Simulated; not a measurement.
# GeSi11O23: results and run times by method

The system is a supercell of composition GeSi11O23. A run at the HSE06 level (35 atoms, 1×1×1 shifted k mesh) finished in 33 s, on one NVIDIA H100 GPU and 2 threads of an AMD EPYC 7R13 (Zen 3). Every run below took under a minute.

Cell: 35 atoms, edges of 7.454, 7.454 and 10.042 Å, angles of 70.3°, 70.3° and 71.4°, 13.75 Å³ per atom. Single points with forces, run with an electronic-structure code. Settings: no spin polarisation. Each one ran with one NVIDIA H100 GPU and 2 threads of an AMD EPYC 7R13 (Zen 3).

| Method | Basis | k mesh | Gap (eV) | Largest force (eV/Å) | Wall time |
| --- | --- | --- | --- | --- | --- |
| LDA | PAW (an earlier set), 420 eV | 1×1×1 shifted | 5.23 | 0.601 | 16 s |
| PBE | PAW (an earlier set), 420 eV | 2×2×2 shifted | 5.28 | 0.022 | 10 s |
| r²SCAN | PAW (an earlier set), 500 eV | 1×1×1 shifted | 6.02 | 0.513 | 19 s |
| HSE06 | PAW (an earlier set), 420 eV | 1×1×1 shifted | 7.05 | 0.665 | 33 s |

No ratio to PBE is drawn for r²SCAN or HSE06, since the runs differ in settings. The gap is 1.82 eV wider with HSE06 than with LDA.

Each time is the wall time of a single run on a host shared with other jobs, which makes it rough. Other jobs may have used the GPU too. The program was a development build of December 2026, and later builds may differ in speed. Gaps lie between the cell's highest filled and lowest empty level on the k mesh. The 1×1×1 mesh is coarse, and a denser one would cost more. Results belong to these settings; their convergence is not shown here.
